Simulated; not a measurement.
# Timings for C7H6I: PBE, B2PLYP and more

C7H6I has 14 atoms, and is taken here with a charge of +1 and with spin multiplicity 1. A run at the B2PLYP/def2-TZVPP level needed 64 s, on 4 threads of an AMD EPYC (Zen 3). Every run below took under five minutes.

Neighbour distances: C–I 2.04 Å, C–C 1.36 to 1.43 Å, C–H 1.08 to 1.09 Å. Single points, run with an electronic-structure code. Settings: def2-TZVPP; core potential. Each one ran with 4 threads of an AMD EPYC (Zen 3).

| Method | Energy (hartree) | Wall time | Notes |
| --- | --- | --- | --- |
| LDA | −564.94805 | 9.4 s |  |
| PBE-D4 | −567.51355 | 14 s |  |
| r²SCAN-D4 | −567.82211 | 23 s |  |
| B3LYP-D4 | −567.98588 | 18 s |  |
| PBE0-D4 | −567.55637 | 18 s |  |
| ωB97M-V | −567.72535 | 38 s |  |
| B2PLYP | −567.45308 | 64 s | 11 frozen orbitals |

With matching settings and hardware, r²SCAN-D4 took about 1.6 times as long as PBE-D4, ωB97M-V about 2.7 times and B2PLYP about 4.6 times.

The B2PLYP run was launched with `dft run input.yaml --threads 4 --pin off --max-ram 10240MiB --backend cpu --events-out ev --progress --plain --runs-dir out`.

Times are wall-clock times, each measured once on a shared host, where other jobs can slow it. The times of the program are those of a development build of December 2026. Unless noted, its times include a search for a lower state from other starts. Results belong to these settings; their convergence is not shown here.
